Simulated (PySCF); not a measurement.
# The cost of calculations on AlHSBrCl

AlHSBrCl (SMILES [SH][Al]([Cl])[Br]) has 5 atoms, and is taken here as neutral and with spin multiplicity 1. A run at the B3LYP/6-31G* level (94 basis functions) finished in 43 s in PySCF, on 1 thread of an Intel Xeon at 2.7 GHz. Every run below took under a minute.

Neighbour distances: Al–Br 2.24 Å, Al–Cl 2.08 Å, Al–S 2.16 Å, S–H 1.35 Å. Single points with forces, run with PySCF 2.14.0. Each run used 1 thread of an Intel Xeon at 2.7 GHz.

| Method | Basis | Energy (hartree) | HOMO–LUMO gap (eV) | Dipole (D) | Wall time | Notes |
| --- | --- | --- | --- | --- | --- | --- |
| HF | def2-SVP (91 functions) | −3671.48684 | 12.94 | 1.21 | 8.4 s |  |
| B3LYP | 6-31G* (94 functions) | −3675.48798 | 6.49 | 1.31 | 43 s | Cartesian functions |
| PBE0 | def2-SVP (91 functions) | −3674.40816 | 7.19 | 1.23 | 27 s |  |

At the same numerical settings on the same kind of machine, PBE0/def2-SVP took about 3.2 times as long as HF/def2-SVP. No ratio to HF/def2-SVP is drawn for B3LYP/6-31G*, since the runs differ in settings.

The B3LYP/6-31G* run was launched with `OMP_NUM_THREADS=1 python job.py`.

Times are wall-clock times, each measured once on a shared host, where other jobs can slow it. Results belong to these settings; their convergence is not shown here.
